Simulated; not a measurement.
# What PBE and CCSD(T) cost for BSiH2O

BSiH2O has 5 atoms, and is taken here as neutral and with spin multiplicity 2. A run at the CCSD(T)/def2-TZVPP level (132 basis functions) needed 12 s, on 2 threads of an Arm Neoverse V1.

Neighbour distances: Si–O 1.79 Å, B–Si 1.98 Å, B–O 1.30 Å, Si–H 1.48 Å. Single points, run with an electronic-structure code. Settings: def2-TZVPP (132 functions); unrestricted. Each run used 2 threads of an Arm Neoverse V1.
- PBE-D4: 1.7 s; energy −390.50033 hartree
- r²SCAN-D4: 4.7 s; energy −390.68932 hartree
- B3LYP-D4: 2.2 s; energy −390.79683 hartree
- PBE0-D4: 2.3 s; energy −390.52809 hartree
- ωB97M-V: 7.5 s; energy −390.71045 hartree
- CCSD(T) (7 frozen orbitals): 12 s; energy −390.11866 hartree, correlation energy −0.46505 hartree

No ratio to PBE-D4 is drawn for the higher levels, because of different settings or searches for a lower state.

The CCSD(T) run was launched with `dft run in.yaml --threads 2 --pin off --events-out ev --progress --plain --max-ram 4352MiB`.

Each time is the wall time of a single run on a host shared with other jobs, which makes it rough. The program was a development build of December 2026, and later builds may differ in speed. Unless noted, its times include a search for a lower state from other starts. Results belong to these settings; their convergence is not shown here.
